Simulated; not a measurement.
# How long does r²SCAN take for WCl5?

The system is a periodic cell of composition WCl5. A run at the r²SCAN level (12 atoms, 6×6×6 k mesh) finished in 6.0 min, on 1 thread of an Intel Xeon at 2.7 GHz.

Cell: 12 atoms, space group P-1, edges of 7.144, 7.995 and 8.193 Å, angles of 107.3°, 95.4° and 111.4°, 33.74 Å³ per atom. Single points with forces and stress, run with an electronic-structure code. Settings: no spin polarisation. Hardware for each run: 1 thread of an Intel Xeon at 2.7 GHz.

| Method | Basis | k mesh | Gap (eV) | Pressure (GPa) | Largest force (eV/Å) | Wall time |
| --- | --- | --- | --- | --- | --- | --- |
| PBE | PAW, 420 eV | 2×2×2 | 0.44 | 0.0 | 0.008 | 9.6 s |
| r²SCAN | PAW, 500 eV | 6×6×6 | 0.64 | −1.0 | 0.238 | 6.0 min |

No cost ratio is given, since the runs differ in settings.

The r²SCAN run was launched with `dft run input.yaml --threads 1 --pin off --max-ram 2560MiB --backend cpu --events-out ev --progress --plain --runs-dir out`.

Each time is the wall time of a single run on a host shared with other jobs, which makes it rough. The times of the program are those of a development build of December 2026. Gaps are read on the k mesh, which can miss the band edges. Results belong to these settings; their convergence is not shown here.
